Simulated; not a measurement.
# SiNH5Te at 2 levels of theory: results, times and hardware

SiNH5Te (SMILES N[SiH2][TeH]) has 8 atoms, and is taken here as neutral and with spin multiplicity 3, which need not be its ground state. A run at the PBE-QIDH/ANO-RCC-VTZP level (202 basis functions) took 45 s, on 2 threads of an Arm Neoverse V2. Every run below took under a minute.

Neighbour distances include: Si–Te 2.51 Å, Si–N 1.71 Å, Te–H 1.66 Å, Si–H 1.48 Å. Single point, computed with an electronic-structure code. Settings: def2-SVPD (119 functions); unrestricted; core potential. PBEsol-D4 took 7.0 s on 2 threads of an Arm Neoverse V2. Result: energy −613.77377 hartree.

Another geometry was used too. Neighbour distances include: Si–Te 2.31 Å, Si–N 1.58 Å, Te–H 1.53 Å, Si–H 1.36 Å. The geometry need not be a minimum. Single point, run with an electronic-structure code. Settings: ANO-RCC-VTZP (202 functions); unrestricted. PBE-QIDH (24 frozen orbitals) took 45 s on 2 threads of an Arm Neoverse V2. Result: energy −7140.29530 hartree.

The PBE-QIDH/ANO-RCC-VTZP run was launched with `dft run in.yaml --threads 2 --pin off --events-out ev --progress --plain --max-ram 4352MiB`.

Times are wall-clock times, each measured once on a host shared with other jobs, which makes it rough. The times of the program are those of a development build of December 2026. Unless noted, its times include a search for a lower state from other starts. Results belong to these settings; their convergence is not shown here.
